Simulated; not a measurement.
# How long does r²SCAN take for Cr2ZnSe4?

The system is a crystal of composition Cr2ZnSe4. A run at the r²SCAN level (14 atoms, 8×8×8 k mesh) finished in 94 s, on 4 threads of an Intel Xeon Platinum 8488C (Sapphire Rapids). Every run below took under five minutes.

Cell: 14 atoms, space group Fd-3m, edges of 7.454 Å, angles of 60°, 20.92 Å³ per atom. Single points with forces, stress and field gradients, computed with an electronic-structure code. Settings: an 8×8×8 k mesh; spin-polarised. Hardware for each run: 4 threads of an Intel Xeon Platinum 8488C (Sapphire Rapids).
- LDA (plane waves to 420 eV with PAW; also populations): 47 s; no gap, pressure −5.7 GPa, largest force 0.194 eV/Å, net moment 11.95 μB
- PBE (plane waves to 360 eV with PAW with unfrozen cores): 3.5 min; gap 0.08 eV, pressure 1.0 GPa, largest force 0.022 eV/Å, net moment 11.99 μB
- r²SCAN (plane waves to 500 eV with PAW; also populations and fields on a grid): 94 s; gap 0.66 eV, pressure 0.1 GPa, largest force 0.249 eV/Å, net moment 12.00 μB

No ratio to PBE is drawn for r²SCAN, since the runs differ in settings.

The r²SCAN run was launched with `dft run input.yaml --threads 4 --pin off --max-ram 10240MiB --backend cpu --events-out ev --progress --plain --runs-dir out`.

Times are wall-clock times, each measured once on a host shared with other jobs, which makes it rough. The program was a development build of December 2026, and later builds may differ in speed. With spin, its times can include a search for a lower state. Gaps are read on the k mesh, which can miss the band edges. The results hold for the settings shown, and need not be converged.
